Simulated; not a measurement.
The cost of calculations on CH6AlNSi

CH6AlNSi (SMILES [AlH2][N]=C[SiH3]) has 10 atoms, and is taken here as neutral and with spin multiplicity 1. A run at the CCSD(T)/def2-TZVPP level (230 basis functions) needed 1.7 min, on 2 threads of an Arm Neoverse V1. Every run below took under five minutes.

Neighbour distances include: Al–N 1.75 Å, Si–C 1.90 Å, C–N 1.25 Å, Si–H 1.48 to 1.49 Å. Single points, computed with an electronic-structure code.

Method     Basis                       Energy (hartree)  Correlation energy (hartree)  HOMO–LUMO gap (eV)  Dipole (D)  Wall time  Hardware                                                Notes
BLYP-D4    def2-TZVPP (230 functions)  −628.40029        –                             2.87                –           3.0 s      2 threads, Arm Neoverse V1
revPBE-D4  def2-TZVPP (230 functions)  −628.29591        –                             2.85                –           2.9 s      2 threads, Arm Neoverse V1
B97M-V     def2-TZVPP (230 functions)  −628.28336        –                             3.37                –           14 s       2 threads, Arm Neoverse V1
r²SCAN-D4  def2-TZVPP (230 functions)  −628.30620        –                             3.18                1.31        7.0 s      2 threads, Arm Neoverse V1                              also forces
HF         def2-SVP (94 functions)     −626.40331        –                             11.48               1.22        8.4 s      1 thread, Intel Xeon at 2.5 GHz (Skylake/Cascade Lake)  also forces
HSE06-D4   def2-TZVPP (230 functions)  −628.04680        –                             4.28                –           4.5 s      2 threads, Arm Neoverse V1
LC-ωPBE    def2-TZVPP (230 functions)  −628.17361        –                             10.10               –           3.8 s      2 threads, Arm Neoverse V1
PBE0-D4    def2-TZVPP (230 functions)  −628.06540        –                             5.07                –           4.2 s      2 threads, Arm Neoverse V1
B2PLYP     def2-TZVPP (230 functions)  −628.09965        –                             –                   –           7.5 s      2 threads, Arm Neoverse V1                              12 frozen orbitals
MP2        def2-QZVPP (434 functions)  −627.32437        −0.60313                      –                   –           27 s       2 threads, Arm Neoverse V1                              12 frozen orbitals
RPA@PBE    def2-TZVPP (230 functions)  −627.65133        −1.00799                      –                   –           7.5 s      2 threads, Arm Neoverse V1                              12 frozen orbitals
CCSD(T)    def2-TZVPP (230 functions)  −627.33677        −0.63621                      –                   –           1.7 min    2 threads, Arm Neoverse V1                              12 frozen orbitals

On like hardware and at like settings, B2PLYP/def2-TZVPP took about 2.5 times as long as BLYP-D4/def2-TZVPP, RPA@PBE/def2-TZVPP about 2.5 times and CCSD(T)/def2-TZVPP about 34 times. No ratio to BLYP-D4/def2-TZVPP is drawn for r²SCAN-D4/def2-TZVPP or MP2/def2-QZVPP, since the runs differ in settings.

Neighbour distances at the start include: Al–N 1.76 Å, Si–C 1.91 Å, C–N 1.26 Å, Si–H 1.46 Å. Geometry optimisation, computed with an electronic-structure code. Settings: def2-TZVP (172 functions). PBE0-D4 took 52 s on one NVIDIA H100 GPU and 2 threads of an AMD EPYC 7R13 (Zen 3). Result: energy −628.06417 hartree, dipole 1.21 D.

The CCSD(T)/def2-TZVPP run was launched with:
    dft run in.yaml --threads 2 --pin off --events-out ev --progress --plain --max-ram 4352MiB

Each time is the wall time of a single run on a host shared with other jobs, which makes it rough. Other jobs may have used the GPU too. The program was a development build of December 2026, and later builds may differ in speed. Unless noted, its times include a search for a lower state from other starts. The results hold for the settings shown, and need not be converged.
